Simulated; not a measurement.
# AlSnSi2H6 at 3 levels of theory: results, times and hardware

AlSnSi2H6 has 10 atoms, and is taken here with a charge of +1 and with spin multiplicity 1. A run at the CCSD(T)/def2-SVP level (110 basis functions) took 6.3 s, on 2 threads of an Intel Xeon 6975P-C (Granite Rapids). Every run below took under ten seconds.

Neighbour distances include: Sn–Si 2.61 Å, Al–Sn 2.99 Å, Si–Si 2.37 Å, Al–Si 2.42 Å. Single points, computed with an electronic-structure code. Settings: core potential. Each one ran with 2 threads of an Intel Xeon 6975P-C (Granite Rapids).
- PBE0 (def2-TZVPD, 239 functions; also forces): 7.5 s; energy −1038.72711 hartree, HOMO–LUMO gap 3.59 eV
- MP2 (def2-TZVPP, 260 functions; 19 frozen orbitals): 6.6 s; energy −1037.02478 hartree, correlation energy −0.62979 hartree
- CCSD(T) (def2-SVP, 110 functions; 19 frozen orbitals): 6.3 s; energy −1036.53152 hartree, correlation energy −0.43472 hartree

No ratio to PBE0/def2-TZVPD is drawn for MP2/def2-TZVPP or CCSD(T)/def2-SVP, since the runs differ in settings.

The CCSD(T)/def2-SVP run was launched with `dft run input.yaml --threads 2 --pin off --max-ram 4350MiB --events-out events.jsonl --progress --plain --runs-dir runs`.

Each time is the wall time of a single run on a host shared with other jobs, which makes it rough. The program was a development build of December 2026, and later builds may differ in speed. Unless noted, its times include a search for a lower state from other starts. Results belong to these settings; their convergence is not shown here.
